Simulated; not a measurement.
# What revPBE and ωB97X cost for C6H14Cl2GeO2

C6H14Cl2GeO2 has 25 atoms, and is taken here with a charge of +1 and with spin multiplicity 2. A run at the ωB97X/def2-mTZVPP level (322 basis functions) took 7.0 s, on one NVIDIA H100 GPU and 11 threads of an AMD EPYC 7R13 (Zen 3).

Neighbour distances include: Ge–Cl 2.12 Å, Ge–O 1.75 Å, C–O 1.44 Å, C–C 1.51 Å. Single points with forces, run with an electronic-structure code. Settings: unrestricted.

| Method | Basis | Energy (hartree) | Wall time | Hardware |
| --- | --- | --- | --- | --- |
| revPBE | def2-SVP (250 functions) | −3383.41661 | 12 s | 11 threads, AMD EPYC 7R13 (Zen 3) |
| ωB97X | def2-mTZVPP (322 functions) | −3384.77960 | 7.0 s | 1 × NVIDIA H100 + 11 threads, AMD EPYC 7R13 (Zen 3) |

No cost ratio is given, since the runs differ in hardware and settings.

The ωB97X/def2-mTZVPP run was launched with `dft run in.yaml --threads 11 --pin off --events-out ev --progress --plain --max-ram 120832MiB --backend cuda --devices 0, --max-vram 75GiB`.

Times are wall-clock times, each measured once on a host shared with other jobs, which makes it rough. The times of the program are those of a development build of December 2026. Unless noted, its times include a search for a lower state from other starts. The results hold for the settings shown, and need not be converged.
